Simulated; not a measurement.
# Timings for C2H7ClGeSi2: r²SCAN, CCSD(T) and more

C2H7ClGeSi2 (SMILES C=[C]1[SiH2][SiH2][GeH]1[Cl]) has 13 atoms, and is taken here as neutral and with spin multiplicity 1. A run at the CCSD(T)/def2-SVP level (149 basis functions) needed 27 s, on 4 threads of an Arm Neoverse V1. Every run below took under a minute.

Neighbour distances include: Ge–Cl 2.20 Å, Ge–Si 2.42 Å, Ge–C 1.98 Å, Si–Si 2.38 Å. Single points, run with an electronic-structure code. Each one ran with 4 threads of an Arm Neoverse V1.
- PBE0 (def2-SVPD, 209 functions; also forces): 7.2 s; energy −3195.23920 hartree, HOMO–LUMO gap 5.61 eV, dipole 2.24 D
- MP2 (def2-TZVPP, 334 functions; 26 frozen orbitals): 13 s; energy −3193.61404 hartree, correlation energy −1.00098 hartree
- CCSD(T) (def2-SVP, 149 functions; 26 frozen orbitals): 27 s; energy −3192.80866 hartree, correlation energy −0.90820 hartree

No ratio to PBE0/def2-SVPD is drawn for MP2/def2-TZVPP or CCSD(T)/def2-SVP, since the runs differ in settings.

Another geometry was used too. Neighbour distances include: Ge–Cl 2.14 Å, Ge–Si 2.41 Å, Ge–C 2.02 Å, Si–Si 2.35 Å. Single point, computed with an electronic-structure code. Settings: def2-SVP (149 functions); no search from other starts. r²SCAN-D4 took 2.4 s on 4 threads of an Arm Neoverse V1. Result: energy −3195.83770 hartree.

The CCSD(T)/def2-SVP run was launched with `dft run input.yaml --threads 4 --pin off --max-ram 7830MiB --events-out events.jsonl --progress --plain --runs-dir runs`.

Each time is the wall time of a single run on a shared host, where other jobs can slow it. The program was a development build of December 2026, and later builds may differ in speed. Unless noted, its times include a search for a lower state from other starts. Results belong to these settings; their convergence is not shown here.
